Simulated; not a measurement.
# How long does CCSD(T) take for HfO3?

HfO3 has 4 atoms, and is taken here with a charge of −1 and with spin multiplicity 2. A run at the CCSD(T)/def2-TZVPD level (163 basis functions) finished in 5.6 min, on 4 threads of an Arm Neoverse V2, building on an earlier run. Every run below took under ten minutes.

Neighbour distances: Hf–O 1.81 to 2.00 Å, O–O 1.51 Å. Single points, computed with an electronic-structure code. Settings: def2-TZVPD (163 functions); unrestricted; no search from other starts; core potential; started from an earlier run. Each run used 4 threads of an Arm Neoverse V2.

| Method | Energy (hartree) | Correlation energy (hartree) | Wall time | Notes |
| --- | --- | --- | --- | --- |
| PBE-D4 | −273.66086 | – | 2.1 s | also forces |
| r²SCAN-D4 | −273.76725 | – | 4.9 s |  |
| HSE06-D4 | −273.58206 | – | 2.6 s |  |
| LC-ωPBE | −273.71501 | – | 2.5 s |  |
| PBE0-D4 | −273.59268 | – | 2.5 s |  |
| CCSD(T) | −273.22108 | −1.04626 | 5.6 min | 3 frozen orbitals |

No ratio to PBE-D4 is drawn for the higher levels, since the runs differ in settings. The highest filled level lies above zero in at least one run, where the extra charge is then held only by the finite basis.

The CCSD(T) run was launched with `dft run in.yaml --threads 4 --pin off --events-out ev --progress --plain --max-ram 3916MiB`.

Each time is the wall time of a single run on a shared host, where other jobs can slow it. The times of the program are those of a development build of December 2026. The results hold for the settings shown, and need not be converged.
